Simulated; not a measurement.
# The cost of calculations on BaPdF4

The system is a crystal of composition BaPdF4. A relaxation of cell and atoms at the r²SCAN+rVV10 level (6 atoms, 6×6×4 k mesh) took 21 s, on 2 threads of an AMD EPYC 9B45 (Zen 5).

Starting cell: 6 atoms, space group P4/mmm, edges of 4.027, 4.027 and 5.727 Å, angles of 90°, 15.48 Å³ per atom. Relaxation of cell and atoms, computed with an electronic-structure code. Further output: fields on a grid. Settings: plane waves to 500 eV with PAW; a 6×6×4 k mesh; no spin polarisation. r²SCAN+rVV10 took 21 s on 2 threads of an AMD EPYC 9B45 (Zen 5). Result: relaxed volume 15.54 Å³/atom, no gap.

Starting cell: 6 atoms, space group P4/mmm, edges of 4.175, 4.175 and 6.009 Å, angles of 90°, 17.46 Å³ per atom. Relaxation of cell and atoms, computed with an electronic-structure code. Settings: plane waves to 420 eV with PAW; a 6×6×4 k mesh; no spin polarisation. PBEsol took 9.2 s on 2 threads of an AMD EPYC 9B45 (Zen 5). Result: relaxed volume 15.48 Å³/atom, no gap.

The r²SCAN+rVV10 run was launched with `dft run input.yaml --threads 2 --pin off --max-ram 2211MiB --backend cpu --events-out ev --progress --plain --runs-dir out`.

Times are wall-clock times, each measured once on a shared host, where other jobs can slow it. The program was a development build of December 2026, and later builds may differ in speed. The results hold for the settings shown, and need not be converged.
